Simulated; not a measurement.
# The cost of calculations on CHF2S

CHF2S (SMILES FC(F)[S-]) has 5 atoms, and is taken here with a charge of −1 and with spin multiplicity 3, which need not be its ground state. A run at the PBE0/def2-TZVPD level (172 basis functions) took 33 s, on 1 thread of an Intel Xeon 6975P-C (Granite Rapids). Every run below took under a minute.

Neighbour distances: C–S 1.74 Å, C–F 1.40 Å, C–H 1.10 Å. Single point, run with an electronic-structure code. Settings: def2-TZVPD (172 functions); unrestricted. PBE0 took 33 s on 1 thread of an Intel Xeon 6975P-C (Granite Rapids). Result: energy −636.23675 hartree.

Another geometry was used too. Neighbour distances: C–S 1.73 Å, C–F 1.40 Å, C–H 1.11 Å. Single point, run with an electronic-structure code. Settings: def2-SVPD (101 functions); unrestricted; no search from other starts. r²SCAN-D4 took 2.9 s on 1 thread of an Intel Xeon 6975P-C (Granite Rapids). Result: energy −636.05446 hartree.

The highest filled level lies above zero in at least one run, where the extra charge is then held only by the finite basis.

The PBE0/def2-TZVPD run was launched with `dft run input.yaml --threads 1 --pin off --max-ram 2610MiB --events-out events.jsonl --progress --plain --runs-dir runs`.

Each time is the wall time of a single run on a shared host, where other jobs can slow it. The program was a development build of December 2026, and later builds may differ in speed. Unless noted, its times include a search for a lower state from other starts. Results belong to these settings; their convergence is not shown here.
